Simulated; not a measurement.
# CH8AlBSi: results and run times by method

CH8AlBSi (SMILES [AlH2][CH2]B[SiH3]) has 12 atoms, and is taken here as neutral and with spin multiplicity 1. A run at the CCSD(T)/def2-TZVPP level (258 basis functions) took 9.1 min, on 2 threads of an Arm Neoverse V2.

Neighbour distances include: Al–C 2.00 Å, B–Si 2.02 Å, B–C 1.50 Å, Si–H 1.49 Å. Single points, run with an electronic-structure code. Settings: def2-TZVPP (258 functions). Each run used 2 threads of an Arm Neoverse V2.

| Method | Energy (hartree) | Correlation energy (hartree) | HOMO–LUMO gap (eV) | Dipole (D) | Wall time | Notes |
| --- | --- | --- | --- | --- | --- | --- |
| LDA | −596.75212 | – | 3.31 | – | 1.9 s |  |
| BLYP-D4 | −599.66054 | – | 3.56 | – | 3.2 s |  |
| B97M-V | −599.58126 | – | 4.00 | – | 16 s |  |
| r²SCAN-D4 | −599.59214 | – | 4.01 | 1.94 | 7.5 s | also forces |
| BHLYP-D4 | −599.66671 | – | 7.56 | – | 4.6 s |  |
| HSE06-D4 | −599.35003 | – | 4.75 | – | 4.8 s |  |
| PBE0-D4 | −599.36856 | – | 5.53 | – | 4.4 s |  |
| B2PLYP | −599.38000 | – | – | – | 8.0 s | 12 frozen orbitals |
| RPA@PBE | −598.96136 | −0.94374 | – | – | 7.0 s | 12 frozen orbitals |
| CCSD(T) | −598.64282 | −0.57405 | – | – | 9.1 min | 12 frozen orbitals |

On like hardware and at like settings, B2PLYP took about 4.1 times as long as LDA, RPA@PBE about 3.6 times and CCSD(T) about 280 times. No ratio to LDA is drawn for r²SCAN-D4, since the runs differ in settings.

The CCSD(T) run was launched with `dft run in.yaml --threads 2 --pin off --events-out ev --progress --plain --max-ram 4352MiB`.

Each time is the wall time of a single run on a shared host, where other jobs can slow it. The times of the program are those of a development build of December 2026. Unless noted, its times include a search for a lower state from other starts. The results hold for the settings shown, and need not be converged.
